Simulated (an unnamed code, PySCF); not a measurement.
What CCSD(T) cost for C3HN3S

C3HN3S (SMILES N#Cc1cnsn1) has 8 atoms, and is taken here as neutral and with spin multiplicity 1. A run at the CCSD(T)/def2-SVP level (107 basis functions) needed 12 s in the unnamed code, on 2 threads of an Intel Xeon at 2.7 GHz.

Neighbour distances: N–S 1.61 to 1.62 Å, C–N 1.15 to 1.32 Å, C–C 1.41 to 1.42 Å, C–H 1.07 Å. NMR calculations, computed with PySCF 2.14.0 (with in-house routines). Settings: density fitting.

Method  Basis                     Mean C shielding (ppm)  Mean H shielding (ppm)  HOMO–LUMO gap (eV)  Notes
OPBE    STO-3G (40 functions)     132.1                   24.11                   4.11
PBE0    pcSseg-1 (131 functions)  48.8                    22.81                   6.08                also field gradients

Another geometry was used too. Neighbour distances: N–S 1.64 to 1.65 Å, C–N 1.16 to 1.33 Å, C–C 1.43 to 1.44 Å, C–H 1.09 Å. Single points, run with the unnamed code. Hardware for each run: 2 threads of an Intel Xeon at 2.7 GHz.

Method   Basis                       Energy (hartree)  Correlation energy (hartree)  Wall time  Notes
MP2      def2-TZVPP (242 functions)  −676.34766        −1.21791                      8.4 s      11 frozen orbitals
CCSD(T)  def2-SVP (107 functions)    −675.71055        −1.05455                      12 s       11 frozen orbitals

No cost ratio is given, since the runs differ in settings.

Neighbour distances: N–S 1.61 to 1.62 Å, C–N 1.15 to 1.32 Å, C–C 1.41 to 1.42 Å, C–H 1.07 Å. Single point, run with the unnamed code. Settings: def2-SVP (107 functions); no search from other starts. r²SCAN-D4 took 2.5 s on 2 threads of an Intel Xeon at 2.7 GHz. Result: energy −676.80398 hartree.

The CCSD(T)/def2-SVP run was launched with:
    dft run input.yaml --threads 2 --pin off --max-ram 4350MiB --events-out events.jsonl --progress --plain --runs-dir runs

Each time is the wall time of a single run on a host shared with other jobs, which makes it rough. The times of the unnamed code are those of a development build of December 2026. Unless noted, its times include a search for a lower state from other starts. The results hold for the settings shown, and need not be converged.
